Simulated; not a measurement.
# H2SO: results and run times by method

H2SO has 4 atoms, and is taken here as neutral and with spin multiplicity 1. A run at the CCSD(T)/def2-TZVPP level (101 basis functions) needed 2.8 s, on 2 threads of an Arm Neoverse V1. Every run below took under ten seconds.

Neighbour distances: S–O 1.89 Å, O–H 0.97 Å. Single points, computed with an electronic-structure code. Settings: def2-TZVPP (101 functions). Each run used 2 threads of an Arm Neoverse V1.
- PBE-D4: 0.55 s; energy −474.32472 hartree
- r²SCAN-D4: 1.4 s; energy −474.50406 hartree
- B3LYP-D4: 0.75 s; energy −474.59820 hartree
- PBE0-D4: 0.70 s; energy −474.35410 hartree, HOMO–LUMO gap 4.02 eV
- ωB97M-V: 2.5 s; energy −474.52999 hartree
- CCSD(T) (6 frozen orbitals): 2.8 s; energy −473.97656 hartree, correlation energy −0.45798 hartree

With matching settings and hardware, ωB97M-V took about 1.9 times as long as r²SCAN-D4, and CCSD(T) about 2.1 times. No ratio to r²SCAN-D4 is drawn for B3LYP-D4 or PBE0-D4, because of a very short run.

The CCSD(T) run was launched with `dft run in.yaml --threads 2 --pin off --events-out ev --progress --plain --max-ram 4352MiB`.

Each time is the wall time of a single run on a shared host, where other jobs can slow it. The program was a development build of December 2026, and later builds may differ in speed. Unless noted, its times include a search for a lower state from other starts. Results belong to these settings; their convergence is not shown here.
